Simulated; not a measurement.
# How long does CCSD(T) take for B4H3?

B4H3 has 7 atoms, and is taken here with a charge of −1 and with spin multiplicity 1. A run at the CCSD(T)/def2-TZVPD level (175 basis functions) needed 12 s, on 4 threads of an Arm Neoverse V1, building on an earlier run.

Neighbour distances: B–B 1.52 to 1.76 Å, B–H 1.17 to 1.18 Å. Single points, computed with an electronic-structure code. Settings: def2-TZVPD (175 functions); no search from other starts; started from an earlier run. Each one ran with 4 threads of an Arm Neoverse V1.
- PBE-D4: 1.1 s; energy −101.02620 hartree, HOMO–LUMO gap 2.08 eV
- r²SCAN-D4: 2.1 s; energy −101.12301 hartree, HOMO–LUMO gap 2.50 eV
- PBE0-D4: 1.4 s; energy −101.04838 hartree, HOMO–LUMO gap 3.87 eV
- CCSD(T) (4 frozen orbitals): 12 s; energy −100.89631 hartree, correlation energy −0.47241 hartree

No ratio to PBE-D4 is drawn for r²SCAN-D4, PBE0-D4 or CCSD(T), because of a start from an earlier run. The highest filled level lies above zero in at least one run, where the extra charge is then held only by the finite basis.

The CCSD(T) run was launched with `dft run in.yaml --threads 4 --pin off --events-out ev --progress --plain --max-ram 3916MiB`.

Times are wall-clock times, each measured once on a host shared with other jobs, which makes it rough. The times of the program are those of a development build of December 2026. Results belong to these settings; their convergence is not shown here.
